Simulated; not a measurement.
# C10H22S: results and run times by method

C10H22S (SMILES CCCCCSCCCCC) has 33 atoms, and is taken here as neutral and with spin multiplicity 1. A run at the CCSD(T)/def2-TZVPP level (660 basis functions) took 1.8 min, on one NVIDIA H100 GPU and 11 threads of an AMD EPYC 7R13 (Zen 3). Every run below took under five minutes.

Neighbour distances: C–S 1.81 to 1.82 Å, C–C 1.52 Å, C–H 1.09 to 1.10 Å. Single points, run with an electronic-structure code. Each run used one NVIDIA H100 GPU and 11 threads of an AMD EPYC 7R13 (Zen 3).

| Method | Basis | Energy (hartree) | Correlation energy (hartree) | HOMO–LUMO gap (eV) | Dipole (D) | Wall time | Notes |
| --- | --- | --- | --- | --- | --- | --- | --- |
| BLYP-D4 | def2-TZVPP (660 functions) | −792.47500 | – | 4.91 | – | 3.3 s |  |
| revPBE-D4 | def2-TZVPP (660 functions) | −792.55800 | – | 5.04 | – | 2.7 s |  |
| B97M-V | def2-TZVPP (660 functions) | −792.59123 | – | 5.51 | – | 4.3 s |  |
| r²SCAN-D4 | def2-TZVPP (660 functions) | −792.40269 | – | 5.57 | 1.54 | 3.1 s | also forces |
| BHLYP-D4 | def2-TZVPP (660 functions) | −792.44395 | – | 8.89 | – | 4.3 s |  |
| HSE06-D4 | def2-TZVPP (660 functions) | −792.03548 | – | 6.32 | – | 5.5 s |  |
| PBE0-D4 | def2-TZVPP (660 functions) | −792.07038 | – | 7.09 | – | 3.4 s |  |
| B2PLYP | def2-TZVPP (660 functions) | −792.15557 | – | – | – | 4.8 s | 15 frozen orbitals |
| MP2 | def2-QZVPP (1300 functions) | −791.27488 | −2.06568 | – | – | 11 s | 15 frozen orbitals |
| RPA@PBE | def2-TZVPP (660 functions) | −792.33933 | −3.26766 | – | – | 6.0 s | 15 frozen orbitals |
| CCSD(T) | def2-TZVPP (660 functions) | −791.32730 | −2.14768 | – | – | 1.8 min | 15 frozen orbitals |

No ratio to BLYP-D4/def2-TZVPP is drawn for the higher levels, because of different settings or a GPU on a shared host.

The CCSD(T)/def2-TZVPP run was launched with `dft run in.yaml --threads 11 --pin off --events-out ev --progress --plain --max-ram 174080MiB --backend cuda --devices 0, --max-vram 75GiB`.

Times are wall-clock times, each measured once on a host shared with other jobs, which makes it rough. The program was a development build of December 2026, and later builds may differ in speed. Unless noted, its times include a search for a lower state from other starts. The results hold for the settings shown, and need not be converged.
